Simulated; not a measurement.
The cost of calculations on CH3FO3W

CH3FO3W (SMILES C[O][W](=[O])(=[O])[F]) has 9 atoms, and is taken here as neutral and with spin multiplicity 1. A run at the CCSD(T)/def2-TZVPP level (253 basis functions) took 7.4 min, on 4 threads of an Arm Neoverse V2. Every run below took under ten minutes.

Neighbour distances: W–F 1.86 Å, W–O 1.70 to 1.85 Å, C–O 1.41 Å, C–H 1.09 Å. Single points, run with an electronic-structure code. Settings: core potential. Each run used 4 threads of an Arm Neoverse V2.

Method     Basis                       Energy (hartree)  Correlation energy (hartree)  HOMO–LUMO gap (eV)  Dipole (D)  Wall time  Notes
BLYP-D4    def2-TZVPP (253 functions)  −432.87451        –                             4.87                –           2.3 s
revPBE-D4  def2-TZVPP (253 functions)  −432.89182        –                             4.92                –           2.4 s
B97M-V     def2-TZVPP (253 functions)  −432.80000        –                             5.47                –           12 s
r²SCAN-D4  def2-TZVPP (253 functions)  −432.78065        –                             5.36                4.06        5.5 s      also forces
HF         def2-TZVPD (267 functions)  −430.34659        –                             –                   4.38        18 s       also forces
HSE06-D4   def2-TZVPP (253 functions)  −432.49004        –                             6.52                –           3.4 s
PBE0-D4    def2-TZVPP (253 functions)  −432.50663        –                             7.30                –           3.3 s
ωB97X-V    def2-TZVPP (253 functions)  −432.73277        –                             11.94               –           9.0 s
PBE-QIDH   def2-TZVPP (253 functions)  −432.35560        –                             –                   –           6.5 s      5 frozen orbitals
MP2        def2-QZVPP (456 functions)  −432.17446        −1.79987                      –                   –           20 s       5 frozen orbitals
RPA@PBE    def2-TZVPP (253 functions)  −432.63311        −2.38324                      –                   –           8.0 s      5 frozen orbitals
CCSD(T)    def2-TZVPP (253 functions)  −432.02871        −1.67202                      –                   –           7.4 min    5 frozen orbitals

At the same numerical settings on the same kind of machine, PBE-QIDH/def2-TZVPP took about 2.9 times as long as BLYP-D4/def2-TZVPP, RPA@PBE/def2-TZVPP about 3.5 times and CCSD(T)/def2-TZVPP about 200 times. No ratio to BLYP-D4/def2-TZVPP is drawn for r²SCAN-D4/def2-TZVPP or MP2/def2-QZVPP, since the runs differ in settings.

The CCSD(T)/def2-TZVPP run was launched with:
    dft run in.yaml --threads 4 --pin off --events-out ev --progress --plain --max-ram 10444MiB

Each time is the wall time of a single run on a host shared with other jobs, which makes it rough. The program was a development build of December 2026, and later builds may differ in speed. Unless noted, its times include a search for a lower state from other starts. The results hold for the settings shown, and need not be converged.
